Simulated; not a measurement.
# CdGa2Se2S2 at 4 levels of theory: results, times and hardware

The system is a crystal of composition CdGa2Se2S2. A run at the HSE06 level (7 atoms, 4×4×4 k mesh) needed 3.8 min, on 4 threads of an Arm Neoverse V2. Every run below took under five minutes.

Cell: 7 atoms, space group C2, edges of 6.593, 6.593 and 5.650 Å, angles of 114.7°, 114.7° and 105.5°, 24.45 Å³ per atom. Single points with forces, stress and bands on a path, run with an electronic-structure code. Settings: no spin polarisation. Hardware for each run: 4 threads of an Arm Neoverse V2.
- PBE (plane waves to 420 eV with PAW; 6×6×6 mesh): 21 s; gap 1.76 eV, pressure 2.1 GPa, largest force 0.244 eV/Å
- r²SCAN (plane waves to 500 eV with PAW; 6×6×6 mesh): 33 s; gap 2.25 eV, pressure 0.0 GPa, largest force 0.004 eV/Å
- HSE06 (plane waves to 420 eV with PAW; 4×4×4 mesh): 3.8 min; gap 2.74 eV, pressure 0.3 GPa, largest force 0.034 eV/Å
- PBE0 (plane waves to 420 eV with PAW; 4×4×4 mesh): 3.6 min; gap 3.39 eV, pressure 0.2 GPa, largest force 0.038 eV/Å

No ratio to PBE is drawn for r²SCAN, HSE06 or PBE0, since the runs differ in settings.

Starting cell: 7 atoms, space group C2, edges of 6.674, 6.674 and 5.700 Å, angles of 114.5°, 114.5° and 106°, 25.26 Å³ per atom. Relaxation of cell and atoms, computed with an electronic-structure code. Further output: fields on a grid. Settings: plane waves to 500 eV with PAW; a 4×4×6 k mesh; no spin polarisation. r²SCAN took 78 s on 4 threads of an Arm Neoverse V2. Result: relaxed volume 24.45 Å³/atom, gap 2.25 eV.

The HSE06 run was launched with `dft run input.yaml --threads 4 --pin off --max-ram 5529MiB --backend cpu --events-out ev --progress --plain --runs-dir out`.

Times are wall-clock times, each measured once on a host shared with other jobs, which makes it rough. The program was a development build of December 2026, and later builds may differ in speed. Gaps are read on the k mesh, which can miss the band edges. The results hold for the settings shown, and need not be converged.
